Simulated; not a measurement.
# The cost of calculations on C3H3NaZn

C3H3NaZn has 8 atoms, and is taken here as neutral and with spin multiplicity 1. A run at the CCSD(T)/def2-SVP level (103 basis functions) finished in 31 s, on 2 threads of an Intel Xeon at 2.5 GHz (Skylake/Cascade Lake). Every run below took under a minute.

Neighbour distances include: Zn–C 1.86 Å, Na–C 2.31 to 2.58 Å, C–C 1.27 to 1.38 Å, Zn–H 1.53 Å. Single points, run with an electronic-structure code. Each run used 2 threads of an Intel Xeon at 2.5 GHz (Skylake/Cascade Lake).

| Method | Basis | Energy (hartree) | Correlation energy (hartree) | Wall time | Notes |
| --- | --- | --- | --- | --- | --- |
| MP2 | def2-TZVPP (231 functions) | −2056.46066 | −1.49862 | 19 s | 9 frozen orbitals |
| CCSD(T) | def2-SVP (103 functions) | −2055.33311 | −0.80416 | 31 s | 9 frozen orbitals |

No ratio is drawn from the two times, since the runs differ in settings.

The CCSD(T)/def2-SVP run was launched with `dft run input.yaml --threads 2 --pin off --max-ram 4350MiB --events-out events.jsonl --progress --plain --runs-dir runs`.

Times are wall-clock times, each measured once on a shared host, where other jobs can slow it. The times of the program are those of a development build of December 2026. Unless noted, its times include a search for a lower state from other starts. The results hold for the settings shown, and need not be converged.
